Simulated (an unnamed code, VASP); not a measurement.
# How long does r²SCAN take for MoGaAs3?

The system is a crystal of composition MoGaAs3. A relaxation of cell and atoms at the r²SCAN+rVV10 level (5 atoms, 8×8×8 k mesh) needed 4.3 min in the unnamed code, on 2 threads of an Arm Neoverse V2.

Starting cell: 5 atoms, space group R3m, edges of 9.496 Å, angles of 20°, 17.54 Å³ per atom. Relaxation of cell and atoms, computed with the unnamed code. Settings: plane waves to 500 eV with PAW; an 8×8×8 k mesh; no spin polarisation. r²SCAN+rVV10 took 4.3 min on 2 threads of an Arm Neoverse V2. Result: relaxed volume 18.17 Å³/atom, no gap.

The cell is the same as at the start above. Single point with forces and stress, run with VASP 6.6.1. Settings: plane waves to 500 eV with PAW (As, Ga_d, Mo_sv); a 6×6×6 k mesh; no spin polarisation; PBEsol. Result: no gap, pressure 0.4 GPa, largest force 0.027 eV/Å.

The r²SCAN+rVV10 run was launched with `dft run input.yaml --threads 2 --pin off --max-ram 2211MiB --backend cpu --events-out ev --progress --plain --runs-dir out`.

Each time is the wall time of a single run on a host shared with other jobs, which makes it rough. The times of the unnamed code are those of a development build of December 2026. Results belong to these settings; their convergence is not shown here.
